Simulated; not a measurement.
# Sn2Si2H3F at 2 levels of theory: results, times and hardware

Sn2Si2H3F (SMILES [F][Sn]#[Si][SiH]=[Sn-2].[H+].[H+]) has 8 atoms, and is taken here as neutral and with spin multiplicity 1. A run at the r²SCAN-D4/def2-SVP level (117 basis functions) took 5.1 s, on 2 threads of an Intel Xeon Platinum 8259CL (Cascade Lake).

Neighbour distances: Sn–Si 2.61 to 2.74 Å, Sn–F 2.12 Å, Si–Si 2.31 Å, Si–H 1.55 Å. No bond of normal length joins Sn2Si2HF, H and H, which come within 2.38 Å. Single points, computed with an electronic-structure code. Each run used 2 threads of an Intel Xeon Platinum 8259CL (Cascade Lake).
- r²SCAN-D4 (def2-SVP, 117 functions; no search from other starts; core potential): 5.1 s; energy −1108.94330 hartree, HOMO–LUMO gap 1.26 eV
- HF (STO-3G, 80 functions): 6.3 s; energy −12597.21257 hartree

No cost ratio is given, since the runs differ in settings.

The r²SCAN-D4/def2-SVP run was launched with `dft run input.yaml --threads 2 --pin off --max-ram 4350MiB --events-out events.jsonl --progress --plain --runs-dir runs`.

Each time is the wall time of a single run on a host shared with other jobs, which makes it rough. The program was a development build of December 2026, and later builds may differ in speed. Unless noted, its times include a search for a lower state from other starts. Results belong to these settings; their convergence is not shown here.
